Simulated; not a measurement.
CH5InOS2 at 12 levels of theory: results, times and hardware

CH5InOS2 (SMILES C[O][In]([SH])[SH]) has 10 atoms, and is taken here as neutral and with spin multiplicity 1. A run at the CCSD(T)/def2-TZVPP level (266 basis functions) finished in 6.3 min, on 4 threads of an Arm Neoverse V1. Every run below took under ten minutes.

Neighbour distances include: In–S 2.36 to 2.37 Å, In–O 1.98 Å, C–O 1.40 Å, S–H 1.34 to 1.35 Å. Single points, run with an electronic-structure code. Settings: core potential. Hardware for each run: 4 threads of an Arm Neoverse V1.

Method      Basis                       Energy (hartree)  Correlation energy (hartree)  HOMO–LUMO gap (eV)  Dipole (D)  Wall time  Notes
LDA         def2-TZVPP (266 functions)  −1099.02305       –                             3.46                –           1.6 s
BLYP-D4     def2-TZVPP (266 functions)  −1102.93848       –                             3.55                –           2.9 s
B97M-V      def2-TZVPP (266 functions)  −1102.78268       –                             4.17                –           14 s
r²SCAN-D4   def2-TZVPP (266 functions)  −1102.96404       –                             4.12                1.32        7.5 s      also forces
HSE06-D4    def2-TZVPP (266 functions)  −1102.58225       –                             5.12                –           5.5 s
PBE0-D4     def2-TZVPP (266 functions)  −1102.60439       –                             5.89                –           4.5 s
r²SCANh-D4  def2-TZVPP (266 functions)  −1102.93933       –                             4.97                –           7.5 s
PBE-QIDH    def2-TZVPP (266 functions)  −1102.20679       –                             –                   –           8.5 s      16 frozen orbitals
MP2         def2-QZVPP (486 functions)  −1101.39544       −1.30304                      –                   –           30 s       16 frozen orbitals
RPA@PBE     def2-TZVPP (266 functions)  −1101.64882       −1.66366                      –                   –           9.5 s      16 frozen orbitals
CCSD(T)     def2-TZVPP (266 functions)  −1101.19792       −1.13508                      –                   –           6.3 min    16 frozen orbitals

On like hardware and at like settings, PBE-QIDH/def2-TZVPP took about 5.2 times as long as LDA/def2-TZVPP, RPA@PBE/def2-TZVPP about 5.8 times and CCSD(T)/def2-TZVPP about 230 times. No ratio to LDA/def2-TZVPP is drawn for r²SCAN-D4/def2-TZVPP or MP2/def2-QZVPP, since the runs differ in settings.

Another geometry was used too. Neighbour distances include: In–S 2.36 to 2.37 Å, In–O 1.98 Å, C–O 1.41 Å, S–H 1.34 to 1.35 Å. Single points, computed with an electronic-structure code. Settings: core potential.

Method   Basis                       Energy (hartree)  Correlation energy (hartree)  HOMO–LUMO gap (eV)  Dipole (D)  Wall time  Hardware                                            Notes
PBE-D4   def2-TZVPP (266 functions)  −1102.53720       –                             3.56                0.24        4.3 s      2 threads, AMD EPYC 7R13 (Zen 3)                    also forces
MP2      def2-QZVPP (486 functions)  −1101.39538       −1.30242                      –                   –           6.0 s      1 × NVIDIA H100 + 2 threads, AMD EPYC 7R13 (Zen 3)  16 frozen orbitals
CCSD(T)  def2-TZVPP (266 functions)  −1101.19789       −1.13448                      –                   –           12 s       1 × NVIDIA H100 + 2 threads, AMD EPYC 7R13 (Zen 3)  16 frozen orbitals

No ratio to PBE-D4/def2-TZVPP is drawn for MP2/def2-QZVPP or CCSD(T)/def2-TZVPP, since the runs differ in hardware and settings.

Neighbour distances at the start include: In–S 2.42 to 2.44 Å, In–O 2.01 Å, C–O 1.40 Å, S–H 1.32 to 1.33 Å. Geometry optimisation, computed with an electronic-structure code. Settings: def2-TZVP (216 functions); core potential. PBE0-D4 took 30 s on one NVIDIA H100 GPU and 2 threads of an AMD EPYC 7R13 (Zen 3). Result: energy −1102.60201 hartree, dipole 0.29 D.

The CCSD(T)/def2-TZVPP (CPU) run was launched with:
    dft run in.yaml --threads 4 --pin off --events-out ev --progress --plain --max-ram 10444MiB

Times are wall-clock times, each measured once on a host shared with other jobs, which makes it rough. Other jobs may have used the GPU too. The times of the program are those of a development build of December 2026. Unless noted, its times include a search for a lower state from other starts. Results belong to these settings; their convergence is not shown here.
